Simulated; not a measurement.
# C4H2F: results and run times by method

C4H2F (SMILES F[C+]=C1C=C1) has 7 atoms, and is taken here with a charge of +1 and with spin multiplicity 1. A run at the r²SCAN-D4/def2-SVP level (80 basis functions) took 4.2 s, on 1 thread of an Intel Xeon at 2.5 GHz (Skylake/Cascade Lake).

Neighbour distances: C–F 1.24 Å, C–C 1.23 to 1.52 Å, C–H 1.07 Å. Single points, computed with an electronic-structure code. Each run used 1 thread of an Intel Xeon at 2.5 GHz (Skylake/Cascade Lake).
- r²SCAN-D4 (def2-SVP, 80 functions; no search from other starts): 4.2 s; energy −252.63746 hartree
- HF (STO-3G, 27 functions): 0.45 s; energy −248.36310 hartree

No cost ratio is given, since the runs differ in settings.

The r²SCAN-D4/def2-SVP run was launched with `dft run input.yaml --threads 1 --pin off --max-ram 2610MiB --events-out events.jsonl --progress --plain --runs-dir runs`.

Each time is the wall time of a single run on a shared host, where other jobs can slow it. The program was a development build of December 2026, and later builds may differ in speed. Unless noted, its times include a search for a lower state from other starts. Results belong to these settings; their convergence is not shown here.
